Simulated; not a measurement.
# The cost of calculations on BSiNH6Se

BSiNH6Se (SMILES NB[Se][SiH3]) has 10 atoms, and is taken here as neutral and with spin multiplicity 1. A run at the CCSD(T)/def2-TZVPP level (236 basis functions) needed 2.4 min, on 4 threads of an Arm Neoverse V1. Every run below took under five minutes.

Neighbour distances include: Si–Se 2.27 Å, B–Se 1.96 Å, B–N 1.39 Å, Si–H 1.48 to 1.49 Å. Single points, run with an electronic-structure code. Each one ran with 4 threads of an Arm Neoverse V1.

| Method | Basis | Energy (hartree) | Correlation energy (hartree) | HOMO–LUMO gap (eV) | Dipole (D) | Wall time | Notes |
| --- | --- | --- | --- | --- | --- | --- | --- |
| PBE-D4 | def2-TZVPP (236 functions) | −2773.76208 | – | 4.90 | 2.45 | 2.7 s | also forces |
| r²SCAN-D4 | def2-TZVPP (236 functions) | −2774.29869 | – | 5.47 | 2.54 | 5.5 s | also forces |
| PBE0-D4 | def2-TZVPP (236 functions) | −2773.88195 | – | 6.90 | – | 3.3 s |  |
| ωB97M-V | def2-TZVPP (236 functions) | −2774.18180 | – | 10.82 | 2.55 | 12 s | also forces |
| ωB97X-V | def2-TZVPP (236 functions) | −2774.09418 | – | 11.21 | – | 8.0 s |  |
| B2PLYP | def2-TZVPP (236 functions) | −2773.81089 | – | – | – | 6.0 s | 16 frozen orbitals |
| MP2 | def2-QZVPP (453 functions) | −2772.65051 | −1.05336 | – | – | 21 s | 16 frozen orbitals |
| CCSD(T) | def2-TZVPP (236 functions) | −2772.32485 | −0.78782 | – | – | 2.4 min | 16 frozen orbitals |

At the same numerical settings on the same kind of machine, r²SCAN-D4/def2-TZVPP took about 2.0 times as long as PBE-D4/def2-TZVPP, and ωB97M-V/def2-TZVPP about 4.2 times. No ratio to PBE-D4/def2-TZVPP is drawn for the other higher levels, since the runs differ in settings.

The CCSD(T)/def2-TZVPP run was launched with `dft run in.yaml --threads 4 --pin off --events-out ev --progress --plain --max-ram 10444MiB`.

Each time is the wall time of a single run on a host shared with other jobs, which makes it rough. The program was a development build of December 2026, and later builds may differ in speed. Unless noted, its times include a search for a lower state from other starts. The results hold for the settings shown, and need not be converged.
